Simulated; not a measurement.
# How long does CCSDT(Q) take for FeH?

FeH has 2 atoms, and is taken here with a charge of +1 and with spin multiplicity 7, which need not be its ground state. A run at the CCSDT(Q)/def2-SVP level (36 basis functions) took 30 s, on 1 thread of an AMD EPYC. Every run below took under a minute.

Neighbour distances: Fe–H 1.57 Å. Single points, run with an electronic-structure code. Each run used 1 thread of an AMD EPYC.

| Method | Basis | Energy (hartree) | Correlation energy (hartree) | Wall time | Notes |
| --- | --- | --- | --- | --- | --- |
| BLYP | def2-SVP (36 functions) | −1263.71370 | – | 18 s | unrestricted |
| PBE | def2-SVP (36 functions) | −1263.41639 | – | 16 s | unrestricted |
| r²SCAN | def2-SVP (36 functions) | −1263.66201 | – | 7.5 s | unrestricted |
| HF | def2-SVP (36 functions) | −1262.47516 | – | 2.6 s | unrestricted |
| B3LYP | def2-SVP (36 functions) | −1263.70102 | – | 4.2 s | unrestricted |
| PBE0 | def2-SVP (36 functions) | −1263.45525 | – | 3.9 s | unrestricted |
| ωB97M-V | def2-SVP (36 functions) | −1263.58835 | – | 16 s | unrestricted |
| PBE-QIDH | def2-SVP (36 functions) | −1263.19502 | – | 8.0 s | 9 frozen orbitals; unrestricted |
| MP2 | STO-3G (19 functions) | −1249.45261 | −0.04335 | 1.5 s | no frozen orbitals; restricted open-shell; also forces |
| RPA@PBE | def2-SVP (36 functions) | −1262.66211 | −0.19705 | 23 s | 9 frozen orbitals; unrestricted |
| CCSD(T) | def2-SVP (36 functions) | −1262.58403 | −0.10887 | 17 s | 9 frozen orbitals; unrestricted |
| CCSDT(Q) | def2-SVP (36 functions) | −1262.58416 | −0.10900 | 30 s | 9 frozen orbitals; unrestricted |

No ratio to PBE/def2-SVP is drawn for the higher levels, because of different settings or searches for a lower state. CCSDT(Q)/def2-SVP lies 0.13 millihartree below CCSD(T)/def2-SVP. A busy host probably lengthened several of these runs.

The CCSDT(Q)/def2-SVP run was launched with `dft run in.yaml --threads 1 --pin off --events-out ev --progress --plain --max-ram 2393MiB`.

Each time is the wall time of a single run on a shared host, where other jobs can slow it. The times of the program are those of a development build of December 2026. Unless noted, its times include a search for a lower state from other starts. The results hold for the settings shown, and need not be converged.
